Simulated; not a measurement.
# Timings for C5H3BrO3: HF and r²SCAN

C5H3BrO3 (SMILES C=C(Br)C1C(=O)OC1=O) has 12 atoms, and is taken here as neutral and with spin multiplicity 1. A run at the r²SCAN-D4/def2-SVP level (159 basis functions) took 2.2 s, on 4 threads of an Arm Neoverse V2.

Neighbour distances: C–Br 1.91 Å, C–O 1.17 to 1.39 Å, C–C 1.32 to 1.53 Å, C–H 1.08 to 1.09 Å. Single points, computed with an electronic-structure code. Hardware for each run: 4 threads of an Arm Neoverse V2.
- r²SCAN-D4 (def2-SVP, 159 functions; no search from other starts): 2.2 s; energy −2991.28664 hartree
- HF (STO-3G, 61 functions): 0.28 s; energy −2954.89860 hartree

No ratio is drawn from the two times, since the runs differ in settings.

The r²SCAN-D4/def2-SVP run was launched with `dft run input.yaml --threads 4 --pin off --max-ram 7830MiB --events-out events.jsonl --progress --plain --runs-dir runs`.

Times are wall-clock times, each measured once on a shared host, where other jobs can slow it. The program was a development build of December 2026, and later builds may differ in speed. Unless noted, its times include a search for a lower state from other starts. The results hold for the settings shown, and need not be converged.
